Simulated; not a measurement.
What PBEsol and r²SCAN cost for NaTl2

The system is a crystal of composition NaTl2. A relaxation of cell and atoms at the r²SCAN level (3 atoms, 12×12×12 k mesh) finished in 2.1 min, on 1 thread of an Arm Neoverse V1.

Starting cell: 3 atoms, space group P6/mmm, edges of 5.301, 5.301 and 3.371 Å, angles of 90°, 90° and 120°, 27.34 Å³ per atom. Relaxation of cell and atoms, computed with an electronic-structure code. Settings: plane waves to 500 eV with PAW; a 12×12×12 k mesh; no spin polarisation. r²SCAN took 2.1 min on 1 thread of an Arm Neoverse V1. Result: relaxed volume 28.41 Å³/atom, no gap.

Starting cell: 3 atoms, space group P6/mmm, edges of 5.259, 5.259 and 3.286 Å, angles of 90°, 90° and 120°, 26.24 Å³ per atom. Relaxation of cell and atoms, computed with an electronic-structure code. Settings: plane waves to 420 eV with PAW; a 12×12×12 k mesh; no spin polarisation. PBEsol took 50 s on 1 thread of an Arm Neoverse V1. Result: relaxed volume 27.72 Å³/atom, no gap.

The r²SCAN run was launched with:
    dft run input.yaml --threads 1 --pin off --max-ram 2560MiB --backend cpu --events-out ev --progress --plain --runs-dir out

Each time is the wall time of a single run on a shared host, where other jobs can slow it. The program was a development build of December 2026, and later builds may differ in speed. The results hold for the settings shown, and need not be converged.
